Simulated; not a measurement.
# The cost of calculations on CH8N2SSi

CH8N2SSi (SMILES NC(S)N[SiH3]) has 13 atoms, and is taken here as neutral and with spin multiplicity 1. A run at the CCSD(T)/def2-TZVPP level (289 basis functions) finished in 5.0 min, on 4 threads of an Arm Neoverse V1.

Neighbour distances include: C–S 1.85 Å, Si–N 1.73 Å, C–N 1.42 to 1.44 Å, S–H 1.34 Å. Single points, computed with an electronic-structure code. Each run used 4 threads of an Arm Neoverse V1.

| Method | Basis | Energy (hartree) | Correlation energy (hartree) | HOMO–LUMO gap (eV) | Dipole (D) | Wall time | Notes |
| --- | --- | --- | --- | --- | --- | --- | --- |
| LDA | def2-TZVPP (289 functions) | −836.37575 | – | 4.74 | – | 1.8 s |  |
| BLYP-D4 | def2-TZVPP (289 functions) | −840.15382 | – | 4.79 | – | 3.0 s |  |
| B97M-V | def2-TZVPP (289 functions) | −840.00762 | – | 5.40 | – | 13 s |  |
| r²SCAN-D4 | def2-TZVPP (289 functions) | −840.06347 | – | 5.44 | 1.76 | 7.0 s | also forces |
| HF | cc-pVDZ (118 functions) | −837.89834 | – | – | 1.73 | 1.1 s | unrestricted; no search from other starts; also forces |
| HSE06-D4 | def2-TZVPP (289 functions) | −839.74971 | – | 6.23 | – | 4.7 s |  |
| LC-ωPBE | def2-TZVPP (289 functions) | −839.90881 | – | 11.92 | – | 3.7 s |  |
| PBE0-D4 | def2-TZVPP (289 functions) | −839.77275 | – | 7.00 | – | 4.6 s |  |
| PBE-QIDH | def2-TZVPP (289 functions) | −839.57436 | – | – | – | 8.5 s | 13 frozen orbitals |
| MP2 | def2-QZVPP (551 functions) | −838.98329 | −0.97312 | – | – | 38 s | 13 frozen orbitals |
| RPA@PBE | def2-TZVPP (289 functions) | −839.43986 | −1.52150 | – | – | 8.0 s | 13 frozen orbitals |
| CCSD(T) | def2-TZVPP (289 functions) | −838.98379 | −1.00158 | – | – | 5.0 min | 13 frozen orbitals |

On like hardware and at like settings, PBE-QIDH/def2-TZVPP took about 4.7 times as long as LDA/def2-TZVPP, RPA@PBE/def2-TZVPP about 4.5 times and CCSD(T)/def2-TZVPP about 170 times. No ratio to LDA/def2-TZVPP is drawn for r²SCAN-D4/def2-TZVPP or MP2/def2-QZVPP, since the runs differ in settings.

The CCSD(T)/def2-TZVPP run was launched with `dft run in.yaml --threads 4 --pin off --events-out ev --progress --plain --max-ram 10444MiB`.

Times are wall-clock times, each measured once on a shared host, where other jobs can slow it. The times of the program are those of a development build of December 2026. Unless noted, its times include a search for a lower state from other starts. The results hold for the settings shown, and need not be converged.
